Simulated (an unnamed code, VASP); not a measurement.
The cost of calculations on Zn2GeO4

The system is a periodic cell of composition Zn2GeO4. A run at the r²SCAN level (42 atoms, 3×3×3 k mesh) needed 7.7 min in VASP, on one NVIDIA H100 GPU and 4 MPI ranks on an AMD EPYC 7R13 (Zen 3).

Cell: 42 atoms, space group R-3, edges of 8.836 Å, angles of 107.7°, 13.41 Å³ per atom. Single point with forces, stress and field gradients, computed with VASP 6.6.1. Settings: plane waves to 580 eV with PAW (Ge_d, O, Zn); a 3×3×3 k mesh; no spin polarisation. r²SCAN took 7.7 min on one NVIDIA H100 GPU and 4 MPI ranks on an AMD EPYC 7R13 (Zen 3). Result: gap 2.61 eV, pressure −1.4 GPa, largest force 0.277 eV/Å.

The time of r²SCAN includes a first step with PBE, which took 3.4 min. A busy host probably lengthened the run of r²SCAN.

Starting cell: 42 atoms, space group R-3, edges of 8.836 Å, angles of 107.7°, 13.41 Å³ per atom. Relaxation of the atoms, run with the unnamed code. Further output: populations and field gradients. Settings: plane waves to 420 eV with PAW; a 3×3×3 k mesh; no spin polarisation; PBE. Result: gap 2.11 eV.

Each step of the r²SCAN run was launched with:
    mpirun -np 4 vasp_std > vasp.out

Times are wall-clock times, each measured once on a shared host, where other jobs can slow it. Other jobs may have used the GPU too. The unnamed code was a development build of December 2026. Gaps are read on the k mesh, which can miss the band edges. The results hold for the settings shown, and need not be converged.
